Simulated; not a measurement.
# What PBE and CCSD(T) cost for C2H5BO

C2H5BO has 9 atoms, and is taken here as neutral and with spin multiplicity 1. A run at the CCSD(T)/def2-TZVPP level (194 basis functions) needed 46 s, on 2 threads of an Arm Neoverse V2. Every run below took under a minute.

Neighbour distances: C–O 1.45 to 1.48 Å, B–C 1.47 Å, O–H 0.97 Å, C–H 1.08 to 1.09 Å. Single points, run with an electronic-structure code. Settings: def2-TZVPP (194 functions). Each one ran with 2 threads of an Arm Neoverse V2.

| Method | Energy (hartree) | Correlation energy (hartree) | HOMO–LUMO gap (eV) | Wall time | Notes |
| --- | --- | --- | --- | --- | --- |
| PBE-D4 | −178.89149 | – | – | 1.9 s |  |
| r²SCAN-D4 | −179.01131 | – | – | 3.2 s |  |
| B3LYP-D4 | −179.14154 | – | – | 2.2 s |  |
| PBE0-D4 | −178.90646 | – | 3.20 | 2.1 s |  |
| ωB97M-V | −179.04761 | – | – | 7.0 s |  |
| CCSD(T) | −178.75282 | −0.72177 | – | 46 s | 4 frozen orbitals |

On like hardware and at like settings, r²SCAN-D4 took about 1.7 times as long as PBE-D4, ωB97M-V about 3.8 times and CCSD(T) about 25 times.

The CCSD(T) run was launched with `dft run in.yaml --threads 2 --pin off --events-out ev --progress --plain --max-ram 4352MiB`.

Each time is the wall time of a single run on a host shared with other jobs, which makes it rough. The program was a development build of December 2026, and later builds may differ in speed. Unless noted, its times include a search for a lower state from other starts. Results belong to these settings; their convergence is not shown here.
